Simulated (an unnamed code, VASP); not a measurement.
What PBE and HSEsol cost for ScAg

The system is a crystal of composition ScAg. A run at the HSEsol-D4 level (2 atoms, 4×4×4 k mesh) finished in 21 min in VASP, with 1 MPI rank on an Intel Xeon Platinum 8488C (Sapphire Rapids).

Cell: 2 atoms, space group Pm-3m, edges of 3.412 Å, angles of 90°, 19.86 Å³ per atom. Single points, computed with VASP 6.6.1. Settings: plane waves to 520 eV with PAW (Ag, Sc_sv); no spin polarisation.

Method     k mesh    Gap (eV)  Pressure (GPa)  Wall time  Hardware                                                 Notes
LDA        12×12×12  none      −5.5            30 s       1 MPI rank, Intel Xeon Platinum 8559C (Emerald Rapids)   also field gradients
PBE        12×12×12  none      1.9             20 s       1 MPI rank, Intel Xeon 6975P-C (Granite Rapids)
r²SCAN     12×12×12  none      0.5             2.4 min    1 MPI rank, Intel Xeon Platinum 8559C (Emerald Rapids)   also field gradients
HSEsol-D4  4×4×4     none      −4.1            21 min     1 MPI rank, Intel Xeon Platinum 8488C (Sapphire Rapids)  PRECFOCK = Fast; also bands on a path

At the same numerical settings on the same kind of machine, r²SCAN took about 4.8 times as long as LDA. No ratio to LDA is drawn for HSEsol-D4, since the runs differ in hardware and settings. The times of r²SCAN and HSEsol-D4 include a first step with PBE, which took 26 s and 7.8 s.

The starting cell is the same as above. Relaxations of cell and atoms, run with the unnamed code. Settings: no spin polarisation.

Method  Basis                         k mesh    Relaxed volume (Å³/atom)  Gap (eV)
PBE     PAW (an earlier set), 420 eV  9×9×9     20.34                     none
r²SCAN  PAW, 500 eV                   12×12×12  19.92                     none

Each step of the HSEsol-D4 run was launched with:
    mpirun -np 1 vasp_std > vasp.out

Each time is the wall time of a single run on a host shared with other jobs, which makes it rough. The unnamed code was a development build of December 2026. The 4×4×4 mesh is coarse, and a denser one would cost more. The results hold for the settings shown, and need not be converged.
